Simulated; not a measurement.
# What BLYP and CCSD(T) cost for C3HN3O3Si

C3HN3O3Si (SMILES O=C=N[SiH](N=C=O)N=C=O) has 11 atoms, and is taken here as neutral and with spin multiplicity 1. A run at the CCSD(T)/def2-TZVPP level (335 basis functions) needed 12 s, on one NVIDIA H100 GPU and 2 threads of an AMD EPYC 7R13 (Zen 3).

Neighbour distances: Si–N 1.69 Å, C–O 1.16 Å, C–N 1.19 Å, Si–H 1.47 Å. Single points, run with an electronic-structure code. Each run used one NVIDIA H100 GPU and 2 threads of an AMD EPYC 7R13 (Zen 3).

| Method | Basis | Energy (hartree) | Correlation energy (hartree) | HOMO–LUMO gap (eV) | Dipole (D) | Wall time | Notes |
| --- | --- | --- | --- | --- | --- | --- | --- |
| BLYP-D4 | def2-TZVPP (335 functions) | −794.66611 | – | 6.33 | – | 3.1 s |  |
| revPBE-D4 | def2-TZVPP (335 functions) | −794.54872 | – | 6.37 | – | 3.2 s |  |
| B97M-V | def2-TZVPP (335 functions) | −794.55879 | – | 7.06 | – | 6.0 s |  |
| r²SCAN-D4 | def2-TZVPP (335 functions) | −794.44389 | – | 6.96 | 1.48 | 4.1 s | also forces |
| HSE06-D4 | def2-TZVPP (335 functions) | −794.01283 | – | 7.91 | – | 3.1 s |  |
| PBE0-D4 | def2-TZVPP (335 functions) | −794.04257 | – | 8.69 | – | 3.8 s |  |
| ωB97X-V | def2-TZVPP (335 functions) | −794.49753 | – | 13.16 | – | 3.7 s |  |
| PBE-QIDH | def2-TZVPP (335 functions) | −793.86370 | – | – | – | 3.2 s | 14 frozen orbitals |
| MP2 | def2-QZVPP (613 functions) | −793.40272 | −1.91765 | – | – | 4.8 s | 14 frozen orbitals |
| RPA@PBE | def2-TZVPP (335 functions) | −794.02703 | −2.69758 | – | – | 3.3 s | 14 frozen orbitals |
| CCSD(T) | def2-TZVPP (335 functions) | −793.31688 | −1.86231 | – | – | 12 s | 14 frozen orbitals |

No ratio to BLYP-D4/def2-TZVPP is drawn for the higher levels, because of different settings or a GPU on a shared host.

The CCSD(T)/def2-TZVPP run was launched with `dft run in.yaml --threads 2 --pin off --events-out ev --progress --plain --max-ram 22528MiB --backend cuda --devices 0, --max-vram 18GiB`.

Times are wall-clock times, each measured once on a host shared with other jobs, which makes it rough. Other jobs may have used the GPU too. The times of the program are those of a development build of December 2026. Unless noted, its times include a search for a lower state from other starts. Results belong to these settings; their convergence is not shown here.
